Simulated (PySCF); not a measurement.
# How long does PBE0 take for C4H8BO2?

C4H8BO2 (SMILES C=C[CH+]CB(O)O) has 15 atoms, and is taken here with a charge of +1 and with spin multiplicity 1. An NMR calculation at the PBE0/pcSseg-1 level (159 basis functions) finished in 16 s in PySCF, on 1 thread of an Arm Neoverse V1. Every run below took under a minute.

Neighbour distances include: B–O 1.31 to 1.32 Å, C–C 1.35 to 1.42 Å, B–C 1.73 Å, O–H 0.96 Å. NMR calculations, computed with PySCF 2.14.0 (with in-house routines). Settings: density fitting. Hardware for each run: 1 thread of an Arm Neoverse V1.

| Method | Basis | Mean C shielding (ppm) | Mean H shielding (ppm) | HOMO–LUMO gap (eV) | Wall time | Notes |
| --- | --- | --- | --- | --- | --- | --- |
| BLYP | aug-pcSseg-1 (254 functions) | 16.8 | 24.78 | 3.36 | 28 s | continuum solvent, acetonitrile |
| PBE0 | pcSseg-1 (159 functions) | 24.5 | 24.74 | 5.23 | 16 s |  |

No ratio is drawn from the two times, since the runs differ in settings.

Times are wall-clock times, each measured once on a host shared with other jobs, which makes it rough. The results hold for the settings shown, and need not be converged.
